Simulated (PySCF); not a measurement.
How long does B97-2 take for C8H11F3?

C8H11F3 (SMILES FC(F)C1CC2CC1CC2F) has 22 atoms, and is taken here as neutral and with spin multiplicity 1. An NMR calculation at the B97-2/pcSseg-1 level (242 basis functions) needed 45 s in PySCF, on 1 thread of an Arm Neoverse V2. Every run below took under a minute.

Neighbour distances: C–F 1.35 to 1.37 Å, C–C 1.52 to 1.54 Å, C–H 1.09 to 1.10 Å. NMR calculations, run with PySCF 2.14.0 (with in-house routines). Settings: pcSseg-1 (242 functions); density fitting. Hardware for each run: 1 thread of an Arm Neoverse V2.

Method  Mean C shielding (ppm)  Mean H shielding (ppm)  HOMO–LUMO gap (eV)  Wall time  Notes
KT3     128.5                   29.05                   7.40                36 s       continuum solvent, cyclohexane
B97-2   130.4                   29.21                   9.37                45 s

No ratio is drawn from the two times, since the runs differ in settings.

Each time is the wall time of a single run on a host shared with other jobs, which makes it rough. Results belong to these settings; their convergence is not shown here.
